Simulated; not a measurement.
# C4H4N2O2 at 3 levels of theory: results, times and hardware

C4H4N2O2 (SMILES O=Cc1nccn1O) has 12 atoms, and is taken here as neutral and with spin multiplicity 1. A run at the CCSD(T)/def2-SVP level (132 basis functions) took 2.7 min, on 2 threads of an AMD EPYC (Zen 3).

Neighbour distances include: N–O 1.36 Å, C–O 1.23 Å, C–N 1.34 to 1.38 Å, C–C 1.40 to 1.44 Å. Single points, computed with an electronic-structure code. Each one ran with 2 threads of an AMD EPYC (Zen 3).

| Method | Basis | Energy (hartree) | Correlation energy (hartree) | Wall time | Notes |
| --- | --- | --- | --- | --- | --- |
| MP2 | def2-TZVPP (304 functions) | −413.99764 | −1.50026 | 54 s | 8 frozen orbitals |
| CCSD(T) | def2-SVP (132 functions) | −413.30509 | −1.28751 | 2.7 min | 8 frozen orbitals |

No cost ratio is given, since the runs differ in settings.

Another geometry was used too. Neighbour distances include: N–O 1.36 Å, C–O 1.22 Å, C–N 1.33 to 1.37 Å, C–C 1.39 to 1.43 Å. Single point, run with an electronic-structure code. Settings: def2-SVP (132 functions); no search from other starts. r²SCAN-D4 took 12 s on 2 threads of an AMD EPYC (Zen 3). Result: energy −414.19336 hartree, HOMO–LUMO gap 3.68 eV.

The CCSD(T)/def2-SVP run was launched with `dft run input.yaml --threads 2 --pin off --max-ram 5220MiB --events-out events.jsonl --progress --plain --runs-dir runs`.

Each time is the wall time of a single run on a host shared with other jobs, which makes it rough. The program was a development build of December 2026, and later builds may differ in speed. Unless noted, its times include a search for a lower state from other starts. The results hold for the settings shown, and need not be converged.
